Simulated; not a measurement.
# ZnSiH4O: results and run times by method

ZnSiH4O (SMILES O[SiH2][ZnH]) has 7 atoms, and is taken here as neutral and with spin multiplicity 3, which need not be its ground state. A run at the PBE0/def2-TZVPD level (170 basis functions) took 41 s, on 1 thread of an Intel Xeon at 2.5 GHz (Skylake/Cascade Lake). Every run below took under a minute.

Neighbour distances include: Zn–Si 2.39 Å, Si–O 1.69 Å, Zn–H 1.56 Å, Si–H 1.50 Å. Single point, run with an electronic-structure code. Settings: def2-TZVPD (170 functions); unrestricted. PBE0 took 41 s on 1 thread of an Intel Xeon at 2.5 GHz (Skylake/Cascade Lake). Result: energy −2145.97998 hartree.

Another geometry was used too. Neighbour distances include: Zn–Si 2.33 Å, Si–O 1.67 Å, Zn–H 1.56 Å, Si–H 1.48 Å. Single point, computed with an electronic-structure code. Settings: def2-SVP (83 functions); unrestricted; no search from other starts. r²SCAN-D4 took 17 s on 1 thread of an Intel Xeon at 2.5 GHz (Skylake/Cascade Lake). Result: energy −2145.85951 hartree.

The PBE0/def2-TZVPD run was launched with `dft run input.yaml --threads 1 --pin off --max-ram 2610MiB --events-out events.jsonl --progress --plain --runs-dir runs`.

Each time is the wall time of a single run on a host shared with other jobs, which makes it rough. The program was a development build of December 2026, and later builds may differ in speed. Unless noted, its times include a search for a lower state from other starts. The results hold for the settings shown, and need not be converged.
